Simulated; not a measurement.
# PdP2: results and run times by method

The system is a crystal of composition PdP2. A relaxation of cell and atoms at the r²SCAN+rVV10 level (9 atoms, 8×4×4 k mesh) finished in 4.1 min, on 4 threads of an Arm Neoverse V1.

Starting cell: 9 atoms, space group P31m, edges of 3.224, 7.370 and 7.370 Å, angles of 60°, 90° and 90°, 16.85 Å³ per atom. Relaxation of cell and atoms, computed with an electronic-structure code. Settings: plane waves to 500 eV with PAW; an 8×4×4 k mesh; no spin polarisation. r²SCAN+rVV10 took 4.1 min on 4 threads of an Arm Neoverse V1. Result: relaxed volume 17.39 Å³/atom, no gap.

Starting cell: 9 atoms, edges of 3.984, 6.623 and 6.623 Å, angles of 60.1°, 90° and 90°, 16.83 Å³ per atom. Relaxation of cell and atoms, run with an electronic-structure code. Settings: plane waves to 420 eV with PAW; a 6×4×4 k mesh; no spin polarisation. PBEsol took 4.3 min on 4 threads of an Arm Neoverse V1. Result: relaxed volume 16.85 Å³/atom, no gap.

The r²SCAN+rVV10 run was launched with `dft run input.yaml --threads 4 --pin off --max-ram 4608MiB --backend cpu --events-out ev --progress --plain --runs-dir out`.

Times are wall-clock times, each measured once on a shared host, where other jobs can slow it. The times of the program are those of a development build of December 2026. Results belong to these settings; their convergence is not shown here.
